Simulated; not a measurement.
# Timings for C3H3GaLi: HF and r²SCAN

C3H3GaLi has 8 atoms, and is taken here with a charge of −1 and with spin multiplicity 1. A run at the r²SCAN-D4/def2-SVPD level (134 basis functions) took 3.6 s, on 2 threads of an Arm Neoverse V1. Every run below took under ten seconds.

Neighbour distances include: Ga–C 2.03 to 2.07 Å, Li–Ga 2.69 Å, C–C 1.32 to 1.80 Å, Li–C 2.13 to 2.23 Å. Single points, run with an electronic-structure code. Each one ran with 2 threads of an Arm Neoverse V1.

| Method | Basis | Energy (hartree) | Wall time | Notes |
| --- | --- | --- | --- | --- |
| r²SCAN-D4 | def2-SVPD (134 functions) | −2047.96071 | 3.6 s | no search from other starts |
| HF | STO-3G (41 functions) | −2021.89342 | 0.64 s |  |

No ratio is drawn from the two times, since the runs differ in settings.

The r²SCAN-D4/def2-SVPD run was launched with `dft run input.yaml --threads 2 --pin off --max-ram 4350MiB --events-out events.jsonl --progress --plain --runs-dir runs`.

Each time is the wall time of a single run on a host shared with other jobs, which makes it rough. The times of the program are those of a development build of December 2026. Unless noted, its times include a search for a lower state from other starts. The results hold for the settings shown, and need not be converged.
